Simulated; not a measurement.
Timings for C3H3GaO: LDA, CCSD(T) and more

C3H3GaO (SMILES C#C[C](=O)[GaH2]) has 8 atoms, and is taken here as neutral and with spin multiplicity 1. A run at the CCSD(T)/def2-TZVPP level (214 basis functions) needed 84 s, on 4 threads of an Arm Neoverse V2.

Neighbour distances include: Ga–C 2.04 Å, C–O 1.21 Å, C–C 1.20 to 1.45 Å, Ga–H 1.56 to 1.57 Å. Single points, run with an electronic-structure code. Each one ran with 4 threads of an Arm Neoverse V2.

Method     Basis                       Energy (hartree)  Correlation energy (hartree)  HOMO–LUMO gap (eV)  Dipole (D)  Wall time  Notes
LDA        def2-TZVPP (214 functions)  −2111.51760       –                             1.71                –           0.90 s
BLYP-D4    def2-TZVPP (214 functions)  −2116.19882       –                             1.84                –           1.4 s
B97M-V     def2-TZVPP (214 functions)  −2115.77209       –                             2.34                –           6.5 s
r²SCAN-D4  def2-TZVPP (214 functions)  −2116.03972       –                             2.23                2.70        3.4 s      also forces
HSE06-D4   def2-TZVPP (214 functions)  −2115.67101       –                             3.36                –           2.3 s
LC-ωPBE    def2-TZVPP (214 functions)  −2115.76206       –                             9.01                –           1.8 s
PBE0-D4    def2-TZVPP (214 functions)  −2115.68158       –                             4.14                –           2.0 s
B2PLYP     def2-TZVPP (214 functions)  −2115.64647       –                             –                   –           3.7 s      13 frozen orbitals
MP2        def2-QZVPP (407 functions)  −2114.67110       −1.19832                      –                   –           15 s       13 frozen orbitals
RPA@PBE    def2-TZVPP (214 functions)  −2114.76662       −1.41761                      –                   –           3.0 s      13 frozen orbitals
CCSD(T)    def2-TZVPP (214 functions)  −2114.38489       −0.96069                      –                   –           84 s       13 frozen orbitals

On like hardware and at like settings, B2PLYP/def2-TZVPP took about 2.5 times as long as BLYP-D4/def2-TZVPP, RPA@PBE/def2-TZVPP about 2.1 times and CCSD(T)/def2-TZVPP about 58 times. No ratio to BLYP-D4/def2-TZVPP is drawn for r²SCAN-D4/def2-TZVPP or MP2/def2-QZVPP, since the runs differ in settings.

The CCSD(T)/def2-TZVPP run was launched with:
    dft run in.yaml --threads 4 --pin off --events-out ev --progress --plain --max-ram 10444MiB

Each time is the wall time of a single run on a shared host, where other jobs can slow it. The program was a development build of December 2026, and later builds may differ in speed. Unless noted, its times include a search for a lower state from other starts. The results hold for the settings shown, and need not be converged.
